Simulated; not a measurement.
Timings for CH7InN2: LDA, CCSD(T) and more

CH7InN2 has 11 atoms, and is taken here as neutral and with spin multiplicity 1. A run at the CCSD(T)/def2-TZVPP level (241 basis functions) needed 41 s, on 4 threads of an Intel Xeon 6975P-C (Granite Rapids). Every run below took under a minute.

Neighbour distances include: In–N 2.12 to 2.43 Å, In–C 2.71 Å, C–N 1.43 to 1.50 Å, In–H 1.72 Å. Single points, run with an electronic-structure code. Settings: core potential. Hardware for each run: 4 threads of an Intel Xeon 6975P-C (Granite Rapids).

Method     Basis                        Energy (hartree)  Correlation energy (hartree)  HOMO–LUMO gap (eV)  Dipole (D)  Wall time  Notes
LDA        def2-TZVPP (241 functions)   −340.38564        –                             3.68                –           0.75 s
BLYP-D4    def2-TZVPP (241 functions)   −341.90248        –                             3.67                –           1.3 s
B97M-V     def2-TZVPP (241 functions)   −341.98523        –                             4.16                –           3.8 s
r²SCAN-D4  def2-TZVPP (241 functions)   −341.98298        –                             4.38                3.48        2.3 s      also forces
BHLYP-D4   def2-TZVPP (241 functions)   −341.83101        –                             7.58                –           1.8 s
HSE06-D4   def2-TZVPP (241 functions)   −341.81476        –                             5.01                –           1.8 s
PBE0-D4    def2-TZVPP (241 functions)   −341.82521        –                             5.75                –           1.6 s
PBE-QIDH   def2-TZVPP (241 functions)   −341.59543        –                             –                   –           2.9 s      7 frozen orbitals
MP2        def2-mTZVPP (138 functions)  −340.83077        −0.75866                      –                   –           1.9 s      no frozen orbitals; also forces
RPA@PBE    def2-TZVPP (241 functions)   −341.45063        −1.42239                      –                   –           3.5 s      7 frozen orbitals
CCSD(T)    def2-TZVPP (241 functions)   −341.05194        −0.96614                      –                   –           41 s       7 frozen orbitals

With matching settings and hardware, PBE-QIDH/def2-TZVPP took about 2.2 times as long as BLYP-D4/def2-TZVPP, RPA@PBE/def2-TZVPP about 2.7 times and CCSD(T)/def2-TZVPP about 31 times. No ratio to BLYP-D4/def2-TZVPP is drawn for r²SCAN-D4/def2-TZVPP or MP2/def2-mTZVPP, since the runs differ in settings.

The CCSD(T)/def2-TZVPP run was launched with:
    dft run in.yaml --threads 4 --pin off --events-out ev --progress --plain --max-ram 10444MiB

Times are wall-clock times, each measured once on a shared host, where other jobs can slow it. The program was a development build of December 2026, and later builds may differ in speed. Unless noted, its times include a search for a lower state from other starts. The results hold for the settings shown, and need not be converged.
